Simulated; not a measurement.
# Timings for CH2MgNNa: HF and r²SCAN

CH2MgNNa has 6 atoms, and is taken here as neutral and with spin multiplicity 1. A run at the r²SCAN-D4/def2-SVP level (71 basis functions) took 3.3 s, on 1 thread of an Arm Neoverse V2.

Neighbour distances include: Mg–N 2.03 Å, Mg–C 2.63 Å, Na–N 2.16 Å, Na–C 2.22 Å. Single points, run with an electronic-structure code. Each run used 1 thread of an Arm Neoverse V2.
- r²SCAN-D4 (def2-SVP, 71 functions; no search from other starts): 3.3 s; energy −456.04201 hartree
- HF (STO-3G, 30 functions): 0.14 s; energy −449.09145 hartree

No cost ratio is given, since the runs differ in settings.

The r²SCAN-D4/def2-SVP run was launched with `dft run input.yaml --threads 1 --pin off --max-ram 2610MiB --events-out events.jsonl --progress --plain --runs-dir runs`.

Times are wall-clock times, each measured once on a shared host, where other jobs can slow it. The times of the program are those of a development build of December 2026. Unless noted, its times include a search for a lower state from other starts. The results hold for the settings shown, and need not be converged.
